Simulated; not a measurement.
# B2GeH: results and run times by method

B2GeH has 4 atoms, and is taken here as neutral and with spin multiplicity 6, which need not be its ground state. A run at the CCSDT(Q)/cc-pVTZ level (117 basis functions) finished in 40 s, on one NVIDIA H100 GPU and 2 threads of an AMD EPYC 7R13 (Zen 3). Every run below took under a minute.

Neighbour distances: B–Ge 2.02 to 2.12 Å, B–B 1.68 Å, B–H 1.19 Å. Single points, run with an electronic-structure code.

| Method | Basis | Energy (hartree) | Correlation energy (hartree) | Wall time | Hardware | Notes |
| --- | --- | --- | --- | --- | --- | --- |
| LDA | cc-pVTZ (117 functions) | −2123.32127 | – | 7.0 s | 1 × NVIDIA H100 + 2 threads, AMD EPYC 7R13 (Zen 3) | unrestricted |
| PBE | cc-pVTZ (117 functions) | −2126.66304 | – | 7.5 s | 1 × NVIDIA H100 + 2 threads, AMD EPYC 7R13 (Zen 3) | unrestricted |
| r²SCAN | cc-pVTZ (117 functions) | −2127.02402 | – | 7.0 s | 1 × NVIDIA H100 + 2 threads, AMD EPYC 7R13 (Zen 3) | unrestricted |
| HF | cc-pVTZ (117 functions) | −2125.12812 | – | 6.5 s | 1 thread, AMD EPYC 7R13 (Zen 3) | unrestricted |
| B3LYP | cc-pVTZ (117 functions) | −2127.10222 | – | 7.5 s | 1 × NVIDIA H100 + 2 threads, AMD EPYC 7R13 (Zen 3) | unrestricted |
| PBE0 | cc-pVTZ (117 functions) | −2126.72749 | – | 6.5 s | 1 × NVIDIA H100 + 2 threads, AMD EPYC 7R13 (Zen 3) | unrestricted |
| ωB97M-V | cc-pVTZ (117 functions) | −2126.90802 | – | 7.5 s | 1 × NVIDIA H100 + 2 threads, AMD EPYC 7R13 (Zen 3) | unrestricted |
| B2PLYP | cc-pVTZ (117 functions) | −2126.58198 | – | 8.5 s | 1 × NVIDIA H100 + 2 threads, AMD EPYC 7R13 (Zen 3) | 16 frozen orbitals; unrestricted |
| RPA@PBE | cc-pVTZ (117 functions) | −2125.52500 | −0.43121 | 7.5 s | 1 × NVIDIA H100 + 2 threads, AMD EPYC 7R13 (Zen 3) | 16 frozen orbitals; unrestricted |
| SC-NEVPT2(9,9) | 6-31G (49 functions) | −2124.82222 | – | 20 s | 1 thread, Intel Xeon at 2.5 GHz | frozen core; restricted open-shell |
| CCSD(T) | cc-pVTZ (117 functions) | −2125.37995 | −0.25180 | 4.0 s | 1 × NVIDIA H100 + 2 threads, AMD EPYC 7R13 (Zen 3) | 16 frozen orbitals; unrestricted |
| CCSDT | 6-31G (49 functions) | −2124.85170 | −0.13740 | 56 s | 1 thread, Intel Xeon at 2.5 GHz | 16 frozen orbitals; unrestricted |
| CCSDT(Q) | cc-pVTZ (117 functions) | −2125.38271 | −0.25456 | 40 s | 1 × NVIDIA H100 + 2 threads, AMD EPYC 7R13 (Zen 3) | 16 frozen orbitals; unrestricted |

No ratio to PBE/cc-pVTZ is drawn for the higher levels, because of different hardware or settings or searches for a lower state. CCSDT(Q)/cc-pVTZ lies 2.76 millihartree below CCSD(T)/cc-pVTZ.

The CCSDT(Q)/cc-pVTZ run was launched with `dft run in.yaml --threads 2 --pin off --events-out ev --progress --plain --max-ram 24576MiB --backend cuda --devices 0, --max-vram 18GiB`.

Each time is the wall time of a single run on a shared host, where other jobs can slow it. Other jobs may have used the GPU too. The times of the program are those of a development build of December 2026. Unless noted, its times include a search for a lower state from other starts. Results belong to these settings; their convergence is not shown here.
